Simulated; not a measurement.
# CH4BrGaSi at 2 levels of theory: results, times and hardware

CH4BrGaSi has 8 atoms, and is taken here as neutral and with spin multiplicity 1. A run at the r²SCAN-D4/def2-SVP level (116 basis functions) finished in 3.3 s, on 2 threads of an AMD EPYC 7R43 (Zen 3). Every run below took under ten seconds.

Neighbour distances include: Ga–Br 2.68 Å, C–Br 2.06 Å, Ga–C 2.22 Å, Si–C 1.89 Å. Single points, computed with an electronic-structure code. Each run used 2 threads of an AMD EPYC 7R43 (Zen 3).
- r²SCAN-D4 (def2-SVP, 116 functions; no search from other starts): 3.3 s; energy −4828.24761 hartree, HOMO–LUMO gap 3.55 eV
- HF (STO-3G, 54 functions): 2.9 s; energy −4770.81790 hartree

No cost ratio is given, since the runs differ in settings.

The r²SCAN-D4/def2-SVP run was launched with `dft run input.yaml --threads 2 --pin off --max-ram 4350MiB --events-out events.jsonl --progress --plain --runs-dir runs`.

Times are wall-clock times, each measured once on a host shared with other jobs, which makes it rough. The program was a development build of December 2026, and later builds may differ in speed. Unless noted, its times include a search for a lower state from other starts. The results hold for the settings shown, and need not be converged.
